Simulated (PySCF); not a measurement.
# C5H8Si: results and run times by method

C5H8Si (SMILES [SiH3]CC=C1C=C1) has 14 atoms, and is taken here as neutral and with spin multiplicity 1. An NMR calculation at the B3LYP/pcSseg-1 level (149 basis functions) needed 17 s in PySCF, on 1 thread of an Intel Xeon Platinum 8259CL (Cascade Lake). Every run below took under a minute.

Neighbour distances: Si–C 1.89 Å, C–C 1.32 to 1.50 Å, Si–H 1.50 Å, C–H 1.09 to 1.10 Å. NMR calculations, run with PySCF 2.14.0 (with in-house routines). Settings: pcSseg-1 (149 functions); density fitting.
- B97-D: 27 s on 1 thread of an Intel Xeon Platinum 8259CL (Cascade Lake); mean C shielding 85.7 ppm, mean H shielding 27.10 ppm, HOMO–LUMO gap 3.03 eV
- PBE: 27 s on 1 thread of an Intel Xeon Platinum 8259CL (Cascade Lake); mean C shielding 82.9 ppm, mean H shielding 26.79 ppm, HOMO–LUMO gap 2.97 eV
- B3LYP: 17 s on 1 thread of an Intel Xeon Platinum 8259CL (Cascade Lake); mean C shielding 81.5 ppm, mean H shielding 27.08 ppm, HOMO–LUMO gap 4.63 eV
- PBE0: 23 s on 1 thread of an Intel Xeon Platinum 8175M (Skylake); mean C shielding 87.0 ppm, mean H shielding 26.89 ppm, HOMO–LUMO gap 5.07 eV

On like hardware and at like settings, B3LYP took about 0.63 times as long as PBE. A ratio under one can come from fewer iterations or a quieter host. No ratio to PBE is drawn for PBE0, since the runs differ in hardware.

Times are wall-clock times, each measured once on a shared host, where other jobs can slow it. Results belong to these settings; their convergence is not shown here.
